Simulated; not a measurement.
# What PBE and CCSD(T) cost for AlSiH6F

AlSiH6F has 9 atoms, and is taken here as neutral and with spin multiplicity 1. A run at the CCSD(T)/def2-TZVPP level (199 basis functions) finished in 46 s, on 2 threads of an Arm Neoverse V1.

Neighbour distances include: Al–Si 2.78 Å, Si–F 1.86 Å, Al–F 1.82 Å, Si–H 1.48 to 1.73 Å. The geometry comes from a search for a transition state. Single points, run with an electronic-structure code. Each one ran with 2 threads of an Arm Neoverse V1.

| Method | Basis | Energy (hartree) | Correlation energy (hartree) | HOMO–LUMO gap (eV) | Wall time | Notes |
| --- | --- | --- | --- | --- | --- | --- |
| LDA | def2-TZVPP (199 functions) | −632.53358 | – | – | 1.2 s |  |
| PBE-D4 | def2-TZVPP (199 functions) | −635.05298 | – | – | 2.0 s |  |
| B97M-V | def2-TZVPP (199 functions) | −635.29030 | – | – | 9.0 s |  |
| r²SCAN-D4 | def2-TZVPP (199 functions) | −635.35267 | – | – | 4.8 s |  |
| HF | STO-3G (29 functions) | −626.10837 | – | – | 0.10 s |  |
| B3LYP-D4 | def2-TZVPP (199 functions) | −635.51382 | – | – | 2.8 s |  |
| PBE0-D4 | def2-TZVPP (199 functions) | −635.11133 | – | 7.02 | 3.1 s |  |
| ωB97M-V | def2-TZVPP (199 functions) | −635.36534 | – | – | 10 s |  |
| B2PLYP | def2-TZVPP (199 functions) | −635.15209 | – | – | 5.0 s | 11 frozen orbitals |
| MP2 | def2-QZVPP (377 functions) | −634.42001 | −0.53737 | – | 19 s | 11 frozen orbitals |
| RPA@PBE | def2-TZVPP (199 functions) | −634.69591 | −0.88666 | – | 5.5 s | 11 frozen orbitals |
| CCSD(T) | def2-TZVPP (199 functions) | −634.41310 | −0.55290 | – | 46 s | 11 frozen orbitals |

At the same numerical settings on the same kind of machine, B2PLYP/def2-TZVPP took about 2.4 times as long as PBE-D4/def2-TZVPP, RPA@PBE/def2-TZVPP about 2.7 times and CCSD(T)/def2-TZVPP about 22 times. No ratio to PBE-D4/def2-TZVPP is drawn for MP2/def2-QZVPP, since the runs differ in settings.

The CCSD(T)/def2-TZVPP run was launched with `dft run in.yaml --threads 2 --pin off --events-out ev --progress --plain --max-ram 4352MiB`.

Times are wall-clock times, each measured once on a host shared with other jobs, which makes it rough. The program was a development build of December 2026, and later builds may differ in speed. Unless noted, its times include a search for a lower state from other starts. The results hold for the settings shown, and need not be converged.
